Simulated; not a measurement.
# CH3ClF2Si at 4 levels of theory: results, times and hardware

CH3ClF2Si (SMILES F[SiH](F)CCl) has 8 atoms, and is taken here as neutral and with spin multiplicity 1. A run at the MP2/def2-TZVPP level (219 basis functions) needed 9.3 s, on 1 thread of an Intel Xeon Platinum 8259CL (Cascade Lake). Every run below took under a minute.

Neighbour distances include: C–Cl 1.79 Å, Si–F 1.61 to 1.62 Å, Si–C 1.87 Å, Si–H 1.48 Å. Single points, computed with an electronic-structure code. Hardware for each run: 1 thread of an Intel Xeon Platinum 8259CL (Cascade Lake).
- PBE0 (def2-TZVPD, 233 functions; also forces): 19 s; energy −989.04905 hartree, HOMO–LUMO gap 8.20 eV, dipole 1.57 D
- MP2 (def2-TZVPP, 219 functions; 13 frozen orbitals): 9.3 s; energy −988.17821 hartree, correlation energy −0.97729 hartree
- CCSD(T) (def2-SVP, 93 functions; 13 frozen orbitals): 9.0 s; energy −987.41269 hartree, correlation energy −0.78885 hartree

No ratio to PBE0/def2-TZVPD is drawn for MP2/def2-TZVPP or CCSD(T)/def2-SVP, since the runs differ in settings.

Another geometry was used too. Neighbour distances include: C–Cl 1.80 Å, Si–F 1.59 Å, Si–C 1.90 Å, Si–H 1.44 Å. Single point, run with an electronic-structure code. Settings: def2-SVP (93 functions); no search from other starts. r²SCAN-D4 took 2.6 s on 1 thread of an Intel Xeon Platinum 8259CL (Cascade Lake). Result: energy −988.82330 hartree, HOMO–LUMO gap 6.55 eV.

The MP2/def2-TZVPP run was launched with `dft run input.yaml --threads 1 --pin off --max-ram 2610MiB --events-out events.jsonl --progress --plain --runs-dir runs`.

Each time is the wall time of a single run on a host shared with other jobs, which makes it rough. The program was a development build of December 2026, and later builds may differ in speed. Unless noted, its times include a search for a lower state from other starts. The results hold for the settings shown, and need not be converged.
